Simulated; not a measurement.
# The cost of calculations on Sn2SiH2ClF

Sn2SiH2ClF has 7 atoms, and is taken here as neutral and with spin multiplicity 1. A run at the r²SCAN-D4/def2-SVP level (112 basis functions) finished in 1.1 s, on 2 threads of an Intel Xeon 6975P-C (Granite Rapids). Every run below took under ten seconds.

Neighbour distances: Sn–Cl 2.59 Å, Sn–Si 2.68 Å, Si–F 1.65 Å, Sn–H 1.83 to 1.84 Å. Single points, computed with an electronic-structure code. Each one ran with 2 threads of an Intel Xeon 6975P-C (Granite Rapids).
- r²SCAN-D4 (def2-SVP, 112 functions; no search from other starts; core potential): 1.1 s; energy −1279.15679 hartree, HOMO–LUMO gap 1.92 eV
- HF (STO-3G, 79 functions): 0.84 s; energy −12765.99708 hartree

No cost ratio is given, since the runs differ in settings.

The r²SCAN-D4/def2-SVP run was launched with `dft run input.yaml --threads 2 --pin off --max-ram 4350MiB --events-out events.jsonl --progress --plain --runs-dir runs`.

Each time is the wall time of a single run on a host shared with other jobs, which makes it rough. The program was a development build of December 2026, and later builds may differ in speed. Unless noted, its times include a search for a lower state from other starts. Results belong to these settings; their convergence is not shown here.
